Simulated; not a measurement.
# MgNb4O10 at 4 levels of theory: results, times and hardware

The system is a periodic cell of composition MgNb4O10. A run at the HSE06 level (15 atoms, 4×4×2 k mesh) needed 1.9 min, on one NVIDIA H100 GPU and 2 threads of an AMD EPYC 7R13 (Zen 3). Every run below took under five minutes.

Cell: 15 atoms, space group P1, edges of 5.039, 5.611 and 6.911 Å, angles of 76.7°, 69.4° and 90°, 11.82 Å³ per atom. Single points with forces, stress and bands on a path, run with an electronic-structure code. Settings: no spin polarisation. Hardware for each run: one NVIDIA H100 GPU and 2 threads of an AMD EPYC 7R13 (Zen 3).

| Method | Basis | k mesh | Gap (eV) | Pressure (GPa) | Largest force (eV/Å) | Wall time |
| --- | --- | --- | --- | --- | --- | --- |
| PBE | PAW, 420 eV | 6×6×4 | 0.38 | 4.4 | 0.226 | 29 s |
| r²SCAN | PAW, 500 eV | 6×6×4 | 0.59 | 0.0 | 0.004 | 25 s |
| HSE06 | PAW, 420 eV | 4×4×2 | 1.32 | −3.1 | 0.481 | 1.9 min |
| PBE0 | PAW, 420 eV | 4×4×2 | 2.04 | −3.1 | 0.504 | 98 s |

No ratio to PBE is drawn for r²SCAN, HSE06 or PBE0, since the runs differ in settings.

Starting cell: 15 atoms, space group P1, edges of 5.077, 5.651 and 6.977 Å, angles of 77°, 69.3° and 89.9°, 12.11 Å³ per atom. Relaxation of cell and atoms, run with an electronic-structure code. Settings: plane waves to 500 eV with PAW; a 6×4×4 k mesh; no spin polarisation. r²SCAN took 2.0 min on one NVIDIA H100 GPU and 2 threads of an AMD EPYC 7R13 (Zen 3). Result: relaxed volume 11.82 Å³/atom, gap 0.60 eV.

Times are wall-clock times, each measured once on a host shared with other jobs, which makes it rough. Other jobs may have used the GPU too. The times of the program are those of a development build of December 2026. Gaps are read on the k mesh, which can miss the band edges. The results hold for the settings shown, and need not be converged.
